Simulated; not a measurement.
# What PBE and HSE06 cost for Al15AsO24

The system is a supercell of composition Al15AsO24 with a charge of −1 per cell. A run at the HSE06 level (40 atoms, 1×1×1 shifted k mesh) took 58 s, on 8 threads of an Arm Neoverse V2, building on an earlier run. Every run below took under a minute.

Cell: 40 atoms, edges of 5.181, 10.361 and 10.361 Å, angles of 55.3°, 8.76 Å³ per atom. Single points with forces, run with an electronic-structure code. Settings: a 1×1×1 shifted k mesh; spin-polarised; total moment held. Each one ran with 8 threads of an Arm Neoverse V2.

| Method | Basis | Gap (eV) | Largest force (eV/Å) | Net moment (μB) | Wall time | Notes |
| --- | --- | --- | --- | --- | --- | --- |
| LDA | PAW (an earlier set), 420 eV | 0.74 | 0.179 | 1.00 | 4.4 s |  |
| PBE | PAW (an earlier set), 550 eV | 1.11 | 0.009 | 1.00 | 6.1 s |  |
| r²SCAN | PAW (an earlier set), 500 eV | 1.75 | 0.189 | 1.00 | 10 s |  |
| HSE06 | PAW (an earlier set), 420 eV | 2.58 | 0.294 | 1.00 | 58 s | started from an earlier run; also populations, field gradients and analysis of states |

No ratio to PBE is drawn for r²SCAN or HSE06, since the runs differ in settings. From LDA to HSE06 the gap goes from 0.74 to 2.58 eV.

The HSE06 run was launched with `dft run input.yaml --threads 8 --pin off --max-ram 19783MiB --backend cpu --events-out ev --progress --plain --runs-dir out`.

Times are wall-clock times, each measured once on a shared host, where other jobs can slow it. The program was a development build of December 2026, and later builds may differ in speed. With spin, its times can include a search for a lower state. Gaps lie between the cell's highest filled and lowest empty level on the k mesh. The 1×1×1 mesh is coarse, and a denser one would cost more. Results belong to these settings; their convergence is not shown here.
